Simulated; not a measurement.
# C3H7BF2O at 11 levels of theory: results, times and hardware

C3H7BF2O (SMILES CC(C)OB(F)F) has 14 atoms, and is taken here as neutral and with spin multiplicity 1. A run at the CCSD(T)/def2-SVP level (133 basis functions) took 26 s, on 4 threads of an Arm Neoverse V1. Every run below took under a minute.

Neighbour distances include: C–O 1.43 Å, B–F 1.32 to 1.33 Å, B–O 1.34 Å, C–C 1.51 Å. Single points, computed with an electronic-structure code. Each run used 4 threads of an Arm Neoverse V1.

| Method | Basis | Energy (hartree) | Correlation energy (hartree) | HOMO–LUMO gap (eV) | Dipole (D) | Wall time | Notes |
| --- | --- | --- | --- | --- | --- | --- | --- |
| LDA | def2-TZVPP (315 functions) | −415.45616 | – | 7.57 | – | 1.9 s |  |
| revPBE-D4 | def2-TZVPP (315 functions) | −418.53525 | – | 7.55 | – | 3.1 s |  |
| B97M-V | def2-TZVPP (315 functions) | −418.57498 | – | 8.17 | – | 14 s |  |
| r²SCAN-D4 | def2-TZVPP (315 functions) | −418.44762 | – | 8.55 | 2.58 | 7.5 s | also forces |
| HSE06-D4 | def2-TZVPP (315 functions) | −418.18779 | – | 9.11 | – | 5.5 s |  |
| LC-ωPBE | def2-TZVPP (315 functions) | −418.40751 | – | 14.68 | – | 4.0 s |  |
| PBE0-D4 | def2-TZVPP (315 functions) | −418.20867 | – | 9.88 | – | 4.7 s |  |
| B2PLYP | def2-TZVPP (315 functions) | −418.36588 | – | – | – | 9.5 s | 7 frozen orbitals |
| MP2 | def2-TZVPP (315 functions) | −417.81777 | −1.34238 | – | – | 7.0 s | 7 frozen orbitals |
| RPA@PBE | def2-TZVPP (315 functions) | −418.51192 | −2.11279 | – | – | 10 s | 7 frozen orbitals |
| CCSD(T) | def2-SVP (133 functions) | −417.10953 | −1.13283 | – | – | 26 s | 7 frozen orbitals |

With matching settings and hardware, B2PLYP/def2-TZVPP took about 5.1 times as long as LDA/def2-TZVPP, MP2/def2-TZVPP about 3.8 times and RPA@PBE/def2-TZVPP about 5.4 times. No ratio to LDA/def2-TZVPP is drawn for r²SCAN-D4/def2-TZVPP or CCSD(T)/def2-SVP, since the runs differ in settings.

The CCSD(T)/def2-SVP run was launched with `dft run in.yaml --threads 4 --pin off --events-out ev --progress --plain --max-ram 11315MiB`.

Each time is the wall time of a single run on a host shared with other jobs, which makes it rough. The times of the program are those of a development build of December 2026. Unless noted, its times include a search for a lower state from other starts. The results hold for the settings shown, and need not be converged.
